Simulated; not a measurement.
# What r²SCAN and CCSD(T) cost for CHAlBCu

CHAlBCu has 5 atoms, and is taken here as neutral and with spin multiplicity 1. A run at the CCSD(T)/def2-TZVP level (150 basis functions) took 3.2 min, on 1 thread of an AMD EPYC (Zen 3).

Neighbour distances include: Cu–Al 2.74 Å, Cu–B 1.93 Å, Al–C 2.11 Å, Al–B 2.22 Å. Single points, run with an electronic-structure code. Each one ran with 1 thread of an AMD EPYC (Zen 3).

| Method | Basis | Energy (hartree) | Correlation energy (hartree) | HOMO–LUMO gap (eV) | Dipole (D) | Wall time | Notes |
| --- | --- | --- | --- | --- | --- | --- | --- |
| PBE0 | def2-TZVPD (174 functions) | −1946.01781 | – | 2.76 | 3.18 | 24 s | also forces |
| CCSD(T) | def2-TZVP (150 functions) | −1944.88074 | −0.96613 | – | – | 3.2 min | 12 frozen orbitals |

No ratio is drawn from the two times, since the runs differ in settings.

Another geometry was used too. Neighbour distances include: Cu–Al 2.59 Å, Cu–B 1.91 Å, Al–C 2.06 Å, Al–B 2.43 Å. Single point, run with an electronic-structure code. Settings: def2-SVP (82 functions); no search from other starts. r²SCAN-D4 took 5.7 s on 1 thread of an AMD EPYC (Zen 3). Result: energy −1945.97759 hartree.

The CCSD(T)/def2-TZVP run was launched with `dft run input.yaml --threads 1 --pin off --max-ram 2610MiB --events-out events.jsonl --progress --plain --runs-dir runs`.

Each time is the wall time of a single run on a host shared with other jobs, which makes it rough. The program was a development build of December 2026, and later builds may differ in speed. Unless noted, its times include a search for a lower state from other starts. The results hold for the settings shown, and need not be converged.
